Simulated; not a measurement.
# CBr2ClF: results and run times by method

CBr2ClF (SMILES Cl[C]Br.FBr) has 5 atoms, and is taken here as neutral and with spin multiplicity 1. A run at the r²SCAN-D4/def2-SVP level (110 basis functions) finished in 1.6 s, on 2 threads of an Intel Xeon Platinum 8488C (Sapphire Rapids). Every run below took under ten seconds.

Neighbour distances: Br–F 1.81 Å, C–Br 1.86 Å, C–Cl 1.65 Å. No bond of normal length joins CBrCl and BrF, which come within 3.00 Å. Single points, run with an electronic-structure code. Each one ran with 2 threads of an Intel Xeon Platinum 8488C (Sapphire Rapids).

| Method | Basis | Energy (hartree) | Wall time | Notes |
| --- | --- | --- | --- | --- |
| r²SCAN-D4 | def2-SVP (110 functions) | −5745.27918 | 1.6 s | no search from other starts |
| HF | STO-3G (55 functions) | −5679.13686 | 0.47 s |  |

No cost ratio is given, since the runs differ in settings.

The r²SCAN-D4/def2-SVP run was launched with `dft run input.yaml --threads 2 --pin off --max-ram 4350MiB --events-out events.jsonl --progress --plain --runs-dir runs`.

Times are wall-clock times, each measured once on a host shared with other jobs, which makes it rough. The times of the program are those of a development build of December 2026. Unless noted, its times include a search for a lower state from other starts. Results belong to these settings; their convergence is not shown here.
